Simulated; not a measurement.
# Timings for C4H8B2O: r²SCAN and PBE0

C4H8B2O (SMILES BOB(C)C#CC) has 15 atoms, and is taken here as neutral and with spin multiplicity 3, which need not be its ground state. A run at the PBE0/def2-SVPD level (207 basis functions) needed 23 s, on 4 threads of an Arm Neoverse V1. Every run below took under a minute.

Neighbour distances include: B–O 1.33 to 1.35 Å, C–C 1.22 to 1.46 Å, B–C 1.53 to 1.58 Å, C–H 1.10 Å. Single point, computed with an electronic-structure code. Settings: def2-SVPD (207 functions); unrestricted. PBE0 took 23 s on 4 threads of an Arm Neoverse V1. Result: energy −281.49387 hartree.

Another geometry was used too. Neighbour distances include: B–O 1.29 to 1.31 Å, C–C 1.21 to 1.45 Å, B–C 1.53 to 1.60 Å, C–H 1.09 Å. Single point, computed with an electronic-structure code. Settings: def2-SVP (138 functions); unrestricted; no search from other starts. r²SCAN-D4 took 5.7 s on 4 threads of an Arm Neoverse V1. Result: energy −281.65023 hartree.

The PBE0/def2-SVPD run was launched with `dft run input.yaml --threads 4 --pin off --max-ram 7830MiB --events-out events.jsonl --progress --plain --runs-dir runs`.

Each time is the wall time of a single run on a host shared with other jobs, which makes it rough. The times of the program are those of a development build of December 2026. Unless noted, its times include a search for a lower state from other starts. The results hold for the settings shown, and need not be converged.
